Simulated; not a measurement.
# Timings for MgLa2Se4: PBEsol and r²SCAN

The system is a crystal of composition MgLa2Se4. A relaxation of cell and atoms at the r²SCAN+rVV10 level (7 atoms, 6×6×4 k mesh) took 4.0 min, on 4 threads of an Arm Neoverse V1. Every run below took under five minutes.

Starting cell: 7 atoms, space group C2/m, edges of 6.720, 6.720 and 7.691 Å, angles of 105°, 105° and 36.8°, 28.60 Å³ per atom. Relaxation of cell and atoms, computed with an electronic-structure code. Settings: plane waves to 500 eV with PAW; a 6×6×4 k mesh; no spin polarisation. r²SCAN+rVV10 took 4.0 min on 4 threads of an Arm Neoverse V1. Result: relaxed volume 29.17 Å³/atom, gap 2.05 eV.

Starting cell: 7 atoms, space group P1, edges of 6.765, 6.753 and 7.684 Å, angles of 104.9°, 104.6° and 36.6°, 28.82 Å³ per atom. Relaxation of cell and atoms, computed with an electronic-structure code. Settings: plane waves to 420 eV with PAW; a 4×4×2 k mesh; no spin polarisation. PBEsol took 38 s on 4 threads of an Arm Neoverse V1. Result: relaxed volume 28.62 Å³/atom, gap 1.66 eV.

The r²SCAN+rVV10 run was launched with `dft run input.yaml --threads 4 --pin off --max-ram 4608MiB --backend cpu --events-out ev --progress --plain --runs-dir out`.

Times are wall-clock times, each measured once on a shared host, where other jobs can slow it. The program was a development build of December 2026, and later builds may differ in speed. Gaps are read on the k mesh, which can miss the band edges. The results hold for the settings shown, and need not be converged.
